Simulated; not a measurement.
# Timings for AlSi15C15: PBE, HSE06 and more

The system is a supercell of composition AlSi15C15 with a charge of −2 per cell. A run at the HSE06 level (31 atoms, 1×1×1 shifted k mesh) needed 30 s, on 8 threads of an Arm Neoverse V2, building on an earlier run.

Cell: 31 atoms, edges of 6.188, 6.188 and 10.129 Å, angles of 90°, 90° and 120°, 10.83 Å³ per atom. Single points with forces, run with an electronic-structure code. Settings: a 1×1×1 shifted k mesh; spin-polarised; total moment held. Each one ran with 8 threads of an Arm Neoverse V2.

| Method | Basis | Gap (eV) | Largest force (eV/Å) | Net moment (μB) | Wall time | Notes |
| --- | --- | --- | --- | --- | --- | --- |
| PBE | PAW (an earlier set), 550 eV | 0.57 | 0.022 | 1.00 | 4.1 s |  |
| r²SCAN | PAW (an earlier set), 500 eV | 1.00 | 0.211 | 1.00 | 6.7 s |  |
| HSE06 | PAW (an earlier set), 420 eV | – | 0.248 | – | 30 s | started from an earlier run; also populations, field gradients and analysis of states |

No ratio to PBE is drawn for r²SCAN or HSE06, since the runs differ in settings. At one k point in this cell, the results of HSE06 may be off.

The HSE06 run was launched with `dft run input.yaml --threads 8 --pin off --max-ram 19783MiB --backend cpu --events-out ev --progress --plain --runs-dir out`.

Each time is the wall time of a single run on a shared host, where other jobs can slow it. The program was a development build of December 2026, and later builds may differ in speed. With spin, its times can include a search for a lower state. Gaps lie between the cell's highest filled and lowest empty level on the k mesh. The 1×1×1 mesh is coarse, and a denser one would cost more. The results hold for the settings shown, and need not be converged.
